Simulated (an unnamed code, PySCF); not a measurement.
# C5H10N2: results and run times by method

C5H10N2 (SMILES CN=CC=CNC) has 17 atoms, and is taken here as neutral and with spin multiplicity 1. A run at the CCSD(T)/def2-SVP level (148 basis functions) needed 5.5 s in the unnamed code, on 8 threads of an Intel Xeon 6975P-C (Granite Rapids).

Neighbour distances: C–N 1.27 to 1.44 Å, C–C 1.35 to 1.44 Å, N–H 1.00 Å, C–H 1.08 to 1.11 Å. Single points, run with the unnamed code. Each one ran with 8 threads of an Intel Xeon 6975P-C (Granite Rapids).

| Method | Basis | Energy (hartree) | Correlation energy (hartree) | HOMO–LUMO gap (eV) | Dipole (D) | Wall time | Notes |
| --- | --- | --- | --- | --- | --- | --- | --- |
| LDA | def2-TZVPP (357 functions) | −303.40925 | – | 3.61 | – | 0.85 s |  |
| revPBE-D4 | def2-TZVPP (357 functions) | −306.08942 | – | 3.67 | – | 1.2 s |  |
| B97M-V | def2-TZVPP (357 functions) | −306.12445 | – | 4.09 | – | 3.5 s |  |
| r²SCAN-D4 | def2-TZVPP (357 functions) | −305.95671 | – | 3.97 | 4.22 | 2.1 s | also forces |
| HSE06-D4 | def2-TZVPP (357 functions) | −305.75978 | – | 4.81 | – | 1.9 s |  |
| LC-ωPBE | def2-TZVPP (357 functions) | −305.92896 | – | 10.18 | – | 1.5 s |  |
| PBE0-D4 | def2-TZVPP (357 functions) | −305.77774 | – | 5.57 | – | 1.6 s |  |
| B2PLYP | def2-TZVPP (357 functions) | −305.86609 | – | – | – | 3.5 s | 7 frozen orbitals |
| MP2 | def2-TZVPP (357 functions) | −305.37711 | −1.24154 | – | – | 3.0 s | 7 frozen orbitals |
| RPA@PBE | def2-TZVPP (357 functions) | −306.08177 | −2.01989 | – | – | 3.4 s | 7 frozen orbitals |
| CCSD(T) | def2-SVP (148 functions) | −304.91202 | −1.11821 | – | – | 5.5 s | 7 frozen orbitals |

With matching settings and hardware, B2PLYP/def2-TZVPP took about 2.9 times as long as revPBE-D4/def2-TZVPP, MP2/def2-TZVPP about 2.5 times and RPA@PBE/def2-TZVPP about 2.8 times. No ratio to revPBE-D4/def2-TZVPP is drawn for r²SCAN-D4/def2-TZVPP or CCSD(T)/def2-SVP, since the runs differ in settings.

Another geometry was used too. Neighbour distances: C–N 1.27 to 1.44 Å, C–C 1.35 to 1.44 Å, N–H 1.01 Å, C–H 1.08 to 1.10 Å. NMR calculations, computed with PySCF 2.14.0 (with in-house routines). Settings: pcSseg-1 (169 functions); density fitting. Each run used 1 thread of an Arm Neoverse V1.

| Method | Mean C shielding (ppm) | Mean H shielding (ppm) | HOMO–LUMO gap (eV) |
| --- | --- | --- | --- |
| BLYP | 80.7 | 27.69 | 3.48 |
| PBE0 | 88.8 | 27.60 | 5.39 |

The CCSD(T)/def2-SVP run was launched with `dft run in.yaml --threads 8 --pin off --events-out ev --progress --plain --max-ram 20889MiB`.

Times are wall-clock times, each measured once on a host shared with other jobs, which makes it rough. The times of the unnamed code are those of a development build of December 2026. Unless noted, its times include a search for a lower state from other starts. The results hold for the settings shown, and need not be converged.
